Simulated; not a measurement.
How long does CCSD(T) take for CH4AlNS?

CH4AlNS (SMILES N=[CH][AlH][SH]) has 8 atoms, and is taken here as neutral and with spin multiplicity 1. A run at the CCSD(T)/def2-TZVPP level (202 basis functions) finished in 65 s, on 2 threads of an Arm Neoverse V2.

Neighbour distances include: Al–S 2.18 Å, Al–C 1.98 Å, C–N 1.27 Å, S–H 1.35 Å. Single points, computed with an electronic-structure code. Settings: def2-TZVPP (202 functions). Each run used 2 threads of an Arm Neoverse V2.

Method     Energy (hartree)  Correlation energy (hartree)  HOMO–LUMO gap (eV)  Wall time  Notes
PBE-D4     −735.52902        –                             –                   2.7 s
r²SCAN-D4  −735.84135        –                             –                   6.0 s
B3LYP-D4   −736.00568        –                             –                   3.3 s
PBE0-D4    −735.58707        –                             4.96                3.6 s
ωB97M-V    −735.87282        –                             –                   11 s
CCSD(T)    −734.84923        −0.68463                      –                   65 s       12 frozen orbitals

At the same numerical settings on the same kind of machine, r²SCAN-D4 took about 2.3 times as long as PBE-D4, ωB97M-V about 4.1 times and CCSD(T) about 24 times.

The CCSD(T) run was launched with:
    dft run in.yaml --threads 2 --pin off --events-out ev --progress --plain --max-ram 4352MiB

Times are wall-clock times, each measured once on a shared host, where other jobs can slow it. The program was a development build of December 2026, and later builds may differ in speed. Unless noted, its times include a search for a lower state from other starts. The results hold for the settings shown, and need not be converged.
